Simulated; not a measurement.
# Timings for GaBPH: PBE, CCSDT(Q) and more

GaBPH has 4 atoms, and is taken here with a charge of +1 and with spin multiplicity 4, which need not be its ground state. A run at the CCSDT(Q)/cc-pVDZ level (64 basis functions) needed 47 s, on 1 thread of an Arm Neoverse V1. Every run below took under a minute.

Neighbour distances: Ga–P 2.19 Å, Ga–B 2.16 Å, B–P 1.80 Å, Ga–H 1.54 Å. Single points, run with an electronic-structure code. Settings: cc-pVDZ (64 functions); unrestricted. Each one ran with 1 thread of an Arm Neoverse V1.

| Method | Energy (hartree) | Correlation energy (hartree) | Wall time | Notes |
| --- | --- | --- | --- | --- |
| PBE | −2290.67175 | – | 8.5 s |  |
| r²SCAN | −2291.11077 | – | 16 s | also forces |
| HF | −2288.82217 | – | 2.4 s |  |
| B3LYP | −2291.22585 | – | 3.8 s |  |
| r²SCAN0 | −2291.08109 | – | 8.0 s |  |
| r²SCANh | −2291.09856 | – | 8.0 s |  |
| B2PLYP | −2290.58030 | – | 4.8 s | 20 frozen orbitals |
| RPA@PBE | −2289.14767 | −0.36147 | 12 s | 20 frozen orbitals |
| CCSD | −2289.05699 | −0.23483 | 13 s | 15 frozen orbitals |
| BCCD(T) | −2289.04520 | −0.22303 | 10 s | 20 frozen orbitals |
| CCSDT(Q) | −2289.04753 | −0.22536 | 47 s | 20 frozen orbitals |

No ratio to PBE is drawn for the higher levels, because of different settings or searches for a lower state.

The CCSDT(Q) run was launched with `dft run in.yaml --threads 1 --pin off --events-out ev --progress --plain --max-ram 2393MiB`.

Each time is the wall time of a single run on a shared host, where other jobs can slow it. The program was a development build of December 2026, and later builds may differ in speed. Unless noted, its times include a search for a lower state from other starts. The results hold for the settings shown, and need not be converged.
